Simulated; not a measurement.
# H3TeSO: results and run times by method

H3TeSO has 6 atoms, and is taken here with a charge of +1 and with spin multiplicity 1. A run at the CCSD(T)/def2-TZVPP level (165 basis functions) took 69 s, on 2 threads of an Arm Neoverse V1.

Neighbour distances: Te–S 2.43 Å, S–O 1.61 Å, Te–H 1.67 Å, O–H 0.97 Å. Single points, run with an electronic-structure code. Settings: def2-TZVPP (165 functions); core potential. Hardware for each run: 2 threads of an Arm Neoverse V1.

| Method | Energy (hartree) | Correlation energy (hartree) | HOMO–LUMO gap (eV) | Wall time | Notes |
| --- | --- | --- | --- | --- | --- |
| PBE-D4 | −742.72665 | – | – | 2.0 s |  |
| r²SCAN-D4 | −743.01271 | – | – | 4.2 s |  |
| B3LYP-D4 | −743.08607 | – | – | 3.1 s |  |
| PBE0-D4 | −742.76585 | – | 4.93 | 2.9 s |  |
| ωB97M-V | −742.88844 | – | – | 9.5 s |  |
| CCSD(T) | −741.78684 | −0.91275 | – | 69 s | 10 frozen orbitals |

With matching settings and hardware, r²SCAN-D4 took about 2.1 times as long as PBE-D4, ωB97M-V about 4.7 times and CCSD(T) about 34 times.

The CCSD(T) run was launched with `dft run in.yaml --threads 2 --pin off --events-out ev --progress --plain --max-ram 4352MiB`.

Each time is the wall time of a single run on a host shared with other jobs, which makes it rough. The times of the program are those of a development build of December 2026. Unless noted, its times include a search for a lower state from other starts. The results hold for the settings shown, and need not be converged.
